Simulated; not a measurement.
# The cost of calculations on C2H8FNSi2

C2H8FNSi2 (SMILES C=C[SiH](F)N[SiH3]) has 14 atoms, and is taken here as neutral and with spin multiplicity 1. A run at the CCSD(T)/def2-SVP level (132 basis functions) needed 43 s, on 2 threads of an Intel Xeon at 2.5 GHz (Skylake/Cascade Lake).

Neighbour distances include: Si–F 1.65 Å, Si–N 1.74 to 1.76 Å, Si–C 1.87 Å, C–C 1.35 Å. Single points, computed with an electronic-structure code. Hardware for each run: 2 threads of an Intel Xeon at 2.5 GHz (Skylake/Cascade Lake).

| Method | Basis | Energy (hartree) | Correlation energy (hartree) | Wall time | Notes |
| --- | --- | --- | --- | --- | --- |
| MP2 | def2-TZVPP (320 functions) | −813.40900 | −1.02910 | 30 s | 14 frozen orbitals |
| CCSD(T) | def2-SVP (132 functions) | −812.78667 | −0.90200 | 43 s | 14 frozen orbitals |

No ratio is drawn from the two times, since the runs differ in settings.

Another geometry was used too. Neighbour distances include: Si–F 1.62 Å, Si–N 1.72 to 1.74 Å, Si–C 1.88 Å, C–C 1.32 Å. Single point, run with an electronic-structure code. Settings: def2-SVP (132 functions); no search from other starts. r²SCAN-D4 took 5.7 s on 2 threads of an Intel Xeon at 2.5 GHz (Skylake/Cascade Lake). Result: energy −814.15065 hartree, HOMO–LUMO gap 5.20 eV.

The CCSD(T)/def2-SVP run was launched with `dft run input.yaml --threads 2 --pin off --max-ram 5220MiB --events-out events.jsonl --progress --plain --runs-dir runs`.

Each time is the wall time of a single run on a host shared with other jobs, which makes it rough. The times of the program are those of a development build of December 2026. Unless noted, its times include a search for a lower state from other starts. Results belong to these settings; their convergence is not shown here.
